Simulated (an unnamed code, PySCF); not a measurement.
# CH5FSeSi: results and run times by method

CH5FSeSi (SMILES C[SiH](F)[SeH]) has 9 atoms, and is taken here as neutral and with spin multiplicity 1. A run at the CCSD(T)/def2-TZVPP level (222 basis functions) took 2.0 min in the unnamed code, on 4 threads of an Arm Neoverse V2.

Neighbour distances include: Si–Se 2.27 Å, Si–F 1.60 Å, Si–C 1.85 Å, Se–H 1.47 Å. Single points, computed with the unnamed code. Each one ran with 4 threads of an Arm Neoverse V2.

| Method | Basis | Energy (hartree) | Correlation energy (hartree) | HOMO–LUMO gap (eV) | Dipole (D) | Wall time | Notes |
| --- | --- | --- | --- | --- | --- | --- | --- |
| LDA | def2-TZVPP (222 functions) | −2826.56889 | – | 5.27 | – | 1.1 s |  |
| BLYP-D4 | def2-TZVPP (222 functions) | −2832.19325 | – | 5.16 | – | 1.8 s |  |
| B97M-V | def2-TZVPP (222 functions) | −2831.63693 | – | 5.81 | – | 8.0 s |  |
| r²SCAN-D4 | def2-TZVPP (222 functions) | −2832.08244 | – | 5.88 | 1.96 | 3.9 s | also forces |
| HF | aug-pcseg-2 (316 functions) | −2829.18957 | – | – | 2.05 | 3.9 s | unrestricted; density fitting; also forces |
| HSE06-D4 | def2-TZVPP (222 functions) | −2831.62596 | – | 6.55 | – | 3.0 s |  |
| LC-ωPBE | def2-TZVPP (222 functions) | −2831.68781 | – | 12.25 | – | 2.2 s |  |
| PBE0-D4 | def2-TZVPP (222 functions) | −2831.63667 | – | 7.33 | – | 3.8 s |  |
| PBE-QIDH | def2-TZVPP (222 functions) | −2831.21540 | – | – | – | 4.7 s | 16 frozen orbitals |
| MP2 | def2-QZVPP (423 functions) | −2830.41680 | −1.17413 | – | – | 24 s | 16 frozen orbitals |
| RPA@PBE | def2-TZVPP (222 functions) | −2830.44126 | −1.31884 | – | – | 4.2 s | 16 frozen orbitals |
| CCSD(T) | def2-TZVPP (222 functions) | −2830.06563 | −0.88642 | – | – | 2.0 min | 16 frozen orbitals |

At the same numerical settings on the same kind of machine, PBE-QIDH/def2-TZVPP took about 4.4 times as long as LDA/def2-TZVPP, RPA@PBE/def2-TZVPP about 4.0 times and CCSD(T)/def2-TZVPP about 110 times. No ratio to LDA/def2-TZVPP is drawn for r²SCAN-D4/def2-TZVPP or MP2/def2-QZVPP, since the runs differ in settings.

Neighbour distances include: Si–Se 2.27 Å, Si–F 1.60 Å, Si–C 1.85 Å, Se–H 1.47 Å. Single points with forces, run with PySCF 2.14.0. Each one ran with 1 thread of an Intel Xeon at 2.7 GHz.

| Method | Basis | Energy (hartree) | Correlation energy (hartree) | HOMO–LUMO gap (eV) | Dipole (D) | Notes |
| --- | --- | --- | --- | --- | --- | --- |
| PBE | def2-TZVP (177 functions) | −2831.51199 | – | 5.28 | 1.88 |  |
| TPSS | cc-pVTZ (207 functions) | −2832.18629 | – | 5.55 | 1.86 |  |
| HF | def2-SVP (103 functions) | −2828.59719 | – | 13.57 | 2.18 |  |
| PBE0 | def2-SVP (103 functions) | −2831.05560 | – | 7.50 | 2.05 |  |
| MP2 | aug-cc-pVDZ (154 functions) | −2829.68745 | −0.60415 | – | – | 16 frozen orbitals |

The CCSD(T)/def2-TZVPP run was launched with `dft run in.yaml --threads 4 --pin off --events-out ev --progress --plain --max-ram 10444MiB`.

Each time is the wall time of a single run on a shared host, where other jobs can slow it. The unnamed code was a development build of December 2026, and later builds may differ in speed. Unless noted, its times include a search for a lower state from other starts. Results belong to these settings; their convergence is not shown here.
